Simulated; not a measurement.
# C5H8B2 at 2 levels of theory: results, times and hardware

C5H8B2 (SMILES BB1C=CC(C)=C1) has 15 atoms, and is taken here as neutral and with spin multiplicity 1. A run at the r²SCAN-D4/def2-SVP level (138 basis functions) finished in 1.6 s, on 2 threads of an Intel Xeon 6975P-C (Granite Rapids). Every run below took under ten seconds.

Neighbour distances include: C–C 1.33 to 1.49 Å, B–C 1.58 to 1.60 Å, B–B 1.61 Å, C–H 1.08 to 1.09 Å. Single points, computed with an electronic-structure code. Hardware for each run: 2 threads of an Intel Xeon 6975P-C (Granite Rapids).

| Method | Basis | Energy (hartree) | HOMO–LUMO gap (eV) | Wall time | Notes |
| --- | --- | --- | --- | --- | --- |
| r²SCAN-D4 | def2-SVP (138 functions) | −244.61468 | 2.20 | 1.6 s | no search from other starts |
| HF | STO-3G (43 functions) | −240.34140 | – | 0.28 s |  |

No cost ratio is given, since the runs differ in settings.

The r²SCAN-D4/def2-SVP run was launched with `dft run input.yaml --threads 2 --pin off --max-ram 5220MiB --events-out events.jsonl --progress --plain --runs-dir runs`.

Each time is the wall time of a single run on a shared host, where other jobs can slow it. The times of the program are those of a development build of December 2026. Unless noted, its times include a search for a lower state from other starts. The results hold for the settings shown, and need not be converged.
